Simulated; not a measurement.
C5H5F3O: results and run times by method

C5H5F3O (SMILES CC=CC(=O)C(F)(F)F) has 14 atoms, and is taken here as neutral and with spin multiplicity 1. A run at the CCSD(T)/def2-SVP level (151 basis functions) finished in 71 s, on 4 threads of an Arm Neoverse V1. Every run below took under five minutes.

Neighbour distances: C–F 1.32 to 1.34 Å, C–O 1.21 Å, C–C 1.35 to 1.55 Å, C–H 1.09 to 1.10 Å. Single points, computed with an electronic-structure code. Each one ran with 4 threads of an Arm Neoverse V1.

Method   Basis                       Energy (hartree)  Correlation energy (hartree)  Wall time  Notes
MP2      def2-TZVPP (349 functions)  −567.41782        −1.76628                      14 s       9 frozen orbitals
CCSD(T)  def2-SVP (151 functions)    −566.44642        −1.47357                      71 s       9 frozen orbitals

No cost ratio is given, since the runs differ in settings.

Another geometry was used too. Neighbour distances: C–F 1.33 to 1.35 Å, C–O 1.21 Å, C–C 1.34 to 1.56 Å, C–H 1.08 to 1.09 Å. Single point, computed with an electronic-structure code. Settings: def2-SVP (151 functions); no search from other starts. r²SCAN-D4 took 1.8 s on 4 threads of an Arm Neoverse V1. Result: energy −567.57260 hartree.

The CCSD(T)/def2-SVP run was launched with:
    dft run input.yaml --threads 4 --pin off --max-ram 7830MiB --events-out events.jsonl --progress --plain --runs-dir runs

Each time is the wall time of a single run on a shared host, where other jobs can slow it. The times of the program are those of a development build of December 2026. Unless noted, its times include a search for a lower state from other starts. Results belong to these settings; their convergence is not shown here.
